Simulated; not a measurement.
How long does PBE0 take for C2H7GaO?

C2H7GaO has 11 atoms, and is taken here with a charge of −1 and with spin multiplicity 2. A run at the PBE0-D4/def2-TZVPD level (231 basis functions) needed 20 s, on 4 threads of an Intel Xeon at 2.5 GHz, building on an earlier run. Every run below took under a minute.

Neighbour distances include: Ga–O 1.79 Å, C–O 1.41 Å, C–C 1.52 Å, Ga–H 1.55 to 1.56 Å. Single points, computed with an electronic-structure code. Settings: def2-TZVPD (231 functions); unrestricted; no search from other starts; started from an earlier run. Each one ran with 4 threads of an Intel Xeon at 2.5 GHz.

Method     Energy (hartree)  Wall time
PBE-D4     −2080.07656       14 s
r²SCAN-D4  −2080.46351       21 s
PBE0-D4    −2080.12814       20 s

No ratio to PBE-D4 is drawn for r²SCAN-D4 or PBE0-D4, because of a start from an earlier run. The highest filled level lies above zero in at least one run, where the extra charge is then held only by the finite basis.

The PBE0-D4 run was launched with:
    dft run in.yaml --threads 4 --pin off --events-out ev --progress --plain --max-ram 3916MiB

Each time is the wall time of a single run on a shared host, where other jobs can slow it. The program was a development build of December 2026, and later builds may differ in speed. Results belong to these settings; their convergence is not shown here.
